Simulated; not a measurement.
# Si26C26S at 3 levels of theory: results, times and hardware

The system is a supercell of composition Si26C26S. A run at the HSE06 level (53 atoms, 1×1×1 shifted k mesh) finished in 41 s, on one NVIDIA H100 GPU and 2 threads of an AMD EPYC 7R13 (Zen 3), building on an earlier run.

Cell: 53 atoms, edges of 9.291 Å, angles of 60°, 10.70 Å³ per atom. Single points with forces, computed with an electronic-structure code. Settings: spin-polarised; total moment held. Each one ran with one NVIDIA H100 GPU and 2 threads of an AMD EPYC 7R13 (Zen 3).

| Method | Basis | k mesh | Gap (eV) | Largest force (eV/Å) | Net moment (μB) | Wall time | Notes |
| --- | --- | --- | --- | --- | --- | --- | --- |
| PBE | PAW (an earlier set), 420 eV | 2×2×2 shifted | 0.31 | 0.015 | 2.00 | 18 s | started from an earlier run; also populations, field gradients and analysis of states |
| r²SCAN | PAW (an earlier set), 500 eV | 2×2×2 shifted | 0.53 | 0.417 | 2.00 | 12 s |  |
| HSE06 | PAW (an earlier set), 420 eV | 1×1×1 shifted | – | 0.845 | – | 41 s | started from an earlier run; also populations, field gradients and analysis of states |

No ratio to PBE is drawn for r²SCAN or HSE06, since the runs differ in settings. At one k point in this cell, the results of HSE06 may be off.

Times are wall-clock times, each measured once on a host shared with other jobs, which makes it rough. Other jobs may have used the GPU too. The program was a development build of December 2026, and later builds may differ in speed. With spin, its times can include a search for a lower state. Gaps lie between the cell's highest filled and lowest empty level on the k mesh. The 1×1×1 mesh is coarse, and a denser one would cost more. The results hold for the settings shown, and need not be converged.
